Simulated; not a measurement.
# The cost of calculations on ErTlS2

The system is a crystal of composition ErTlS2. A run at the r²SCAN+U level (4 atoms, 6×6×6 k mesh) finished in 1.9 min, on 4 threads of an Arm Neoverse V1.

Cell: 4 atoms, space group R-3m, edges of 7.645 Å, angles of 30.4°, 25.41 Å³ per atom. Single points with forces, stress and populations, run with an electronic-structure code. Hardware for each run: 4 threads of an Arm Neoverse V1.

| Method | Basis | k mesh | Gap (eV) | Pressure (GPa) | Largest force (eV/Å) | Net moment (μB) | Wall time | Notes |
| --- | --- | --- | --- | --- | --- | --- | --- | --- |
| PBE+U | PAW, 420 eV | 8×8×8 | none | 2.2 | 0.635 | – | 11 s | U = 6 eV on Er; no spin polarisation |
| r²SCAN+U | PAW, 500 eV | 6×6×6 | 1.68 | 0.3 | – | 3.00 | 1.9 min | U = 4 eV on Er; spin-polarised; also fields on a grid |

No cost ratio is given, since the runs differ in settings. The forces show that the atoms are well away from equilibrium.

The r²SCAN+U run was launched with `dft run input.yaml --threads 4 --pin off --max-ram 6144MiB --backend cpu --events-out ev --progress --plain --runs-dir out`.

Times are wall-clock times, each measured once on a host shared with other jobs, which makes it rough. The program was a development build of December 2026, and later builds may differ in speed. With spin, its times can include a search for a lower state. Gaps are read on the k mesh, which can miss the band edges. Some runs may not have reached the lowest state. Results belong to these settings; their convergence is not shown here.
